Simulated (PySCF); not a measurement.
# Timings for C6H12FS: r²SCAN and ωB97X

C6H12FS (SMILES C=C(F)C(C)[S+](C)C) has 20 atoms, and is taken here with a charge of +1 and with spin multiplicity 1. A run at the ωB97X-D3(BJ)/ma-def2-SVP level (208 basis functions) took 20 s in PySCF, on 1 thread of an Arm Neoverse V2. Every run below took under five minutes.

Neighbour distances: C–S 1.79 to 1.87 Å, C–F 1.34 Å, C–C 1.33 to 1.52 Å, C–H 1.09 to 1.10 Å. Single points, computed with PySCF 2.14.0 (with in-house routines). Settings: density fitting. Each run used 1 thread of an Arm Neoverse V2.
- r²SCAN (aug-pcseg-1, 296 functions): 1.7 min; energy −733.32405 hartree, HOMO–LUMO gap 5.07 eV
- ωB97X-D3(BJ) (ma-def2-SVP, 208 functions): 20 s; energy −733.41578 hartree, HOMO–LUMO gap 11.35 eV

No ratio is drawn from the two times, since the runs differ in settings.

Each time is the wall time of a single run on a host shared with other jobs, which makes it rough. The results hold for the settings shown, and need not be converged.
